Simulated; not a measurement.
# C2H10B2S at 2 levels of theory: results, times and hardware

C2H10B2S (SMILES B[S+](C)[BH2-]C) has 15 atoms, and is taken here as neutral and with spin multiplicity 1. A run at the r²SCAN-D4/def2-SVP level (124 basis functions) needed 3.9 s, on 2 threads of an AMD EPYC 7R43 (Zen 3).

Neighbour distances include: C–S 1.83 Å, B–S 1.77 to 2.14 Å, B–C 1.61 Å, C–H 1.08 to 1.09 Å. Single points, run with an electronic-structure code. Each run used 2 threads of an AMD EPYC 7R43 (Zen 3).
- r²SCAN-D4 (def2-SVP, 124 functions; no search from other starts): 3.9 s; energy −529.76155 hartree
- HF (STO-3G, 39 functions): 0.51 s; energy −522.57256 hartree

No ratio is drawn from the two times, since the runs differ in settings.

The r²SCAN-D4/def2-SVP run was launched with `dft run input.yaml --threads 2 --pin off --max-ram 4350MiB --events-out events.jsonl --progress --plain --runs-dir runs`.

Each time is the wall time of a single run on a shared host, where other jobs can slow it. The times of the program are those of a development build of December 2026. Unless noted, its times include a search for a lower state from other starts. The results hold for the settings shown, and need not be converged.
